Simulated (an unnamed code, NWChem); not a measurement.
# Timings for Si4: PBE, CCSD(T) and more

Si4 has 4 atoms, and is taken here with a charge of −4 and with spin multiplicity 1. A run at the CCSD(T)/def2-TZVPPD level (192 basis functions) needed 1.7 min in the unnamed code, on 4 threads of an Intel Xeon at 2.5 GHz, building on an earlier run.

Neighbour distances: Si–Si 2.45 Å. Single points, run with the unnamed code. Settings: no search from other starts. Each run used 4 threads of an Intel Xeon at 2.5 GHz.

| Method | Basis | Energy (hartree) | Correlation energy (hartree) | HOMO–LUMO gap (eV) | Wall time | Notes |
| --- | --- | --- | --- | --- | --- | --- |
| LDA | def2-TZVPD (172 functions) | −1152.71418 | – | 0.23 | 4.9 s | started from an earlier run |
| BLYP-D4 | def2-TZVPD (172 functions) | −1157.28112 | – | 0.19 | 8.0 s | started from an earlier run |
| B97M-V | def2-TZVPD (172 functions) | −1156.98672 | – | 0.17 | 19 s | started from an earlier run |
| r²SCAN-D4 | def2-TZVPD (172 functions) | −1157.18111 | – | 0.50 | 10 s | started from an earlier run |
| HF | 6-31G (52 functions) | −1154.58782 | – | 7.88 | 1.4 s |  |
| B3LYP-D4 | def2-TZVPD (172 functions) | −1157.34629 | – | 0.95 | 9.6 s | started from an earlier run |
| HSE06-D4 | def2-TZVPD (172 functions) | −1156.78138 | – | 0.57 | 10 s | started from an earlier run |
| PBE0-D4 | def2-TZVPD (172 functions) | −1156.80479 | – | 1.21 | 11 s | started from an earlier run |
| MP2 | def2-TZVPD (172 functions) | −1155.43318 | −0.55814 | – | 22 s | 20 frozen orbitals; started from an earlier run |
| RPA@PBE | def2-TZVPD (172 functions) | −1155.70202 | −0.87747 | – | 63 s | 20 frozen orbitals; started from an earlier run |
| CCSD(T) | def2-TZVPPD (192 functions) | −1155.48089 | −0.60565 | – | 1.7 min | 20 frozen orbitals; started from an earlier run |

No ratio to LDA/def2-TZVPD is drawn for the higher levels, because of different settings or a start from an earlier run. The highest filled level lies above zero in at least one run, where the extra charge is then held only by the finite basis.

Another geometry was used too. Neighbour distances: Si–Si 1.86 to 1.92 Å. Single points with forces, run with NWChem 7.3.0. Each one ran with 1 thread of an Intel Xeon 6975P-C (Granite Rapids).

| Method | Basis | Energy (hartree) | Correlation energy (hartree) | HOMO–LUMO gap (eV) | Notes |
| --- | --- | --- | --- | --- | --- |
| PBE | pcseg-1 (72 functions) | −1156.08248 | – | 1.88 |  |
| B3LYP | 6-31G* (76 functions) | −1156.60607 | – | 3.61 | Cartesian functions |
| MP2 | STO-3G (36 functions) | −1139.72991 | −0.09778 | – | 20 frozen orbitals |

No ratio to PBE/pcseg-1 is drawn for B3LYP/6-31G* or MP2/STO-3G, since the runs differ in settings. The highest filled level lies above zero in at least one run, where the extra charge is then held only by the finite basis.

The CCSD(T)/def2-TZVPPD run was launched with `dft run in.yaml --threads 4 --pin off --events-out ev --progress --plain --max-ram 3916MiB`.

Each time is the wall time of a single run on a shared host, where other jobs can slow it. The unnamed code was a development build of December 2026, and later builds may differ in speed. The results hold for the settings shown, and need not be converged.
